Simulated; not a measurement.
The cost of calculations on Si3NH6Cl

Si3NH6Cl has 11 atoms, and is taken here with a charge of −1 and with spin multiplicity 2. A run at the r²SCAN/aug-cc-pVTZ level (384 basis functions) finished in 94 s, on 4 threads of an Arm Neoverse V2.

Neighbour distances: Si–Cl 2.17 Å, Si–N 1.78 to 1.79 Å, Si–H 1.44 to 1.56 Å. The geometry need not be a minimum. Single point with forces, run with an electronic-structure code. Settings: def2-SVP (116 functions); unrestricted. B97 took 7.5 s on 4 threads of an Arm Neoverse V2. Result: energy −1386.46151 hartree.

Another geometry was used too. Neighbour distances: Si–Cl 2.14 Å, Si–N 1.71 to 1.79 Å, Si–H 1.43 to 1.58 Å. The geometry need not be a minimum. Single point, computed with an electronic-structure code. Settings: aug-cc-pVTZ (384 functions); unrestricted; density fitting. r²SCAN took 94 s on 4 threads of an Arm Neoverse V2. Result: energy −1387.07354 hartree.

The r²SCAN/aug-cc-pVTZ run was launched with:
    dft run in.yaml --threads 4 --pin off --events-out ev --progress --plain --max-ram 10444MiB

Times are wall-clock times, each measured once on a shared host, where other jobs can slow it. The program was a development build of December 2026, and later builds may differ in speed. Unless noted, its times include a search for a lower state from other starts. Results belong to these settings; their convergence is not shown here.
